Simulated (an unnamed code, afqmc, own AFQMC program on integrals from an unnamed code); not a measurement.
# C2H6BrClGeO: results and run times by method

C2H6BrClGeO has 12 atoms, and is taken here as neutral and with spin multiplicity 1. A run at the CCSD(T)/def2-TZVPP level (315 basis functions) took 7.5 s in the unnamed code, on one NVIDIA H100 GPU and 1 thread of an AMD EPYC 7R13 (Zen 3).

Neighbour distances include: Ge–Br 2.31 Å, Ge–Cl 2.16 Å, Ge–O 1.76 Å, Ge–C 1.92 Å. Single points, run with the unnamed code. Each run used one NVIDIA H100 GPU and 1 thread of an AMD EPYC 7R13 (Zen 3).

| Method | Basis | Energy (hartree) | Correlation energy (hartree) | Wall time | Notes |
| --- | --- | --- | --- | --- | --- |
| PBE | def2-TZVP (262 functions) | −5265.52214 | – | 3.3 s | unrestricted |
| r²SCAN | def2-TZVP (262 functions) | −5266.46889 | – | 4.0 s | unrestricted |
| HF | def2-SVP (154 functions) | −5260.65783 | – | 2.5 s | unrestricted |
| B3LYP | def2-TZVP (262 functions) | −5266.69604 | – | 3.7 s | unrestricted |
| PBE0 | def2-TZVP (262 functions) | −5265.71761 | – | 4.8 s | unrestricted |
| ωB97M-V | def2-TZVP (262 functions) | −5266.25738 | – | 8.5 s | unrestricted |
| B2PLYP | def2-TZVP (262 functions) | −5265.51729 | – | 4.6 s | 36 frozen orbitals; unrestricted |
| MP2 | def2-QZVPP (599 functions) | −5262.83017 | −1.13775 | 11 s | 36 frozen orbitals |
| CCSD(T) | def2-TZVPP (315 functions) | −5262.73506 | −1.15363 | 7.5 s | 36 frozen orbitals |

No ratio to PBE/def2-TZVP is drawn for the higher levels, because of different settings or searches for a lower state.

The geometry is the same as above. Single point, run with afqmc (an in-house AFQMC program). Settings: def2-SVP (154 functions); 38 correlated electrons; integrals made beforehand; AFQMC/HF (phaseless, with the HF trial state; statistical error 1.80 millihartree) on one NVIDIA H100 GPU and 2 threads of an AMD EPYC 7R13 (Zen 3). Result: energy −5261.56283 hartree.

The CCSD(T)/def2-TZVPP run was launched with `dft run in.yaml --threads 1 --pin off --events-out ev --progress --plain --max-ram 16896MiB --backend cuda --devices 0, --max-vram 18GiB`.

Each time is the wall time of a single run on a host shared with other jobs, which makes it rough. Other jobs may have used the GPU too. The times of the unnamed code are those of a development build of December 2026. Unless noted, its times include a search for a lower state from other starts. Results belong to these settings; their convergence is not shown here.
